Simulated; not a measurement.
# Timings for LuCu5: PBE and r²SCAN

The system is a crystal of composition LuCu5. A relaxation of cell and atoms at the r²SCAN level (6 atoms, 10×10×10 k mesh) needed 3.0 min, on 1 thread of an AMD EPYC 9R14 (Zen 4). Every run below took under five minutes.

Starting cell: 6 atoms, space group F-43m, edges of 4.945 Å, angles of 60°, 14.25 Å³ per atom. Relaxations of cell and atoms, run with an electronic-structure code. Settings: a 10×10×10 k mesh; no spin polarisation. Hardware for each run: 1 thread of an AMD EPYC 9R14 (Zen 4).
- PBE (plane waves to 420 eV with PAW): 72 s; relaxed volume 14.27 Å³/atom, no gap
- r²SCAN (plane waves to 500 eV with PAW): 3.0 min; relaxed volume 13.71 Å³/atom, no gap

No ratio is drawn from the two times, since the runs differ in settings.

The r²SCAN run was launched with `dft run input.yaml --threads 1 --pin off --max-ram 2560MiB --backend cpu --events-out ev --progress --plain --runs-dir out`.

Each time is the wall time of a single run on a shared host, where other jobs can slow it. The times of the program are those of a development build of December 2026. Results belong to these settings; their convergence is not shown here.
